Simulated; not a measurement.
# How long does CCSD(T) take for HfN2H6F4?

HfN2H6F4 has 13 atoms, and is taken here as neutral and with spin multiplicity 1. A run at the CCSD(T)/def2-SVP level (146 basis functions) needed 68 s, on 4 threads of an Arm Neoverse V2, building on an earlier run. Every run below took under five minutes.

Neighbour distances: Hf–F 1.94 to 1.96 Å, Hf–N 2.44 Å, N–H 1.02 Å. Single points, computed with an electronic-structure code. Settings: no search from other starts; core potential; started from an earlier run. Hardware for each run: 4 threads of an Arm Neoverse V2.

| Method | Basis | Energy (hartree) | Correlation energy (hartree) | HOMO–LUMO gap (eV) | Dipole (D) | Wall time | Notes |
| --- | --- | --- | --- | --- | --- | --- | --- |
| PBE-D4 | def2-TZVP (262 functions) | −560.66662 | – | 6.89 | 6.61 | 3.6 s | also forces |
| r²SCAN-D4 | def2-TZVP (262 functions) | −560.96290 | – | 7.81 | – | 6.0 s |  |
| HF | def2-TZVP (262 functions) | −558.27272 | – | 16.37 | – | 2.7 s |  |
| CAM-B3LYP-D4 | def2-TZVP (262 functions) | −560.99503 | – | 11.70 | – | 5.5 s |  |
| PBE0-D4 | def2-TZVP (262 functions) | −560.63453 | – | 9.48 | – | 5.5 s |  |
| PBE-QIDH | def2-TZVP (262 functions) | −560.47910 | – | – | – | 9.0 s | 6 frozen orbitals |
| MP2 | def2-TZVP (262 functions) | −560.02695 | −1.75423 | – | – | 4.8 s | 6 frozen orbitals |
| CCSD(T) | def2-SVP (146 functions) | −559.04245 | −1.40940 | – | – | 68 s | 6 frozen orbitals |

No ratio to PBE-D4/def2-TZVP is drawn for the higher levels, since the runs differ in settings.

The CCSD(T)/def2-SVP run was launched with `dft run in.yaml --threads 4 --pin off --events-out ev --progress --plain --max-ram 4787MiB`.

Times are wall-clock times, each measured once on a shared host, where other jobs can slow it. The program was a development build of December 2026, and later builds may differ in speed. The results hold for the settings shown, and need not be converged.
